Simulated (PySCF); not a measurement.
# Timings for C7H12Si: PBE0 and B3LYP

C7H12Si (SMILES CCCC1=C[SiH2]C=C1) has 20 atoms, and is taken here as neutral and with spin multiplicity 1. An NMR calculation at the B3LYP/pcSseg-1 level (203 basis functions) took 62 s in PySCF, on 1 thread of an Arm Neoverse N1.

Neighbour distances: Si–C 1.87 Å, C–C 1.35 to 1.53 Å, Si–H 1.50 Å, C–H 1.09 to 1.11 Å. NMR calculations, run with PySCF 2.14.0 (with in-house routines). Settings: pcSseg-1 (203 functions); density fitting. Hardware for each run: 1 thread of an Arm Neoverse N1.

| Method | Mean C shielding (ppm) | Mean H shielding (ppm) | HOMO–LUMO gap (eV) | Wall time | Notes |
| --- | --- | --- | --- | --- | --- |
| B3LYP | 81.4 | 28.20 | 4.84 | 62 s |  |
| PBE0 | 87.0 | 27.95 | 5.25 | 64 s | continuum solvent, acetonitrile |

No ratio is drawn from the two times, since the runs differ in settings.

Each time is the wall time of a single run on a shared host, where other jobs can slow it. Results belong to these settings; their convergence is not shown here.
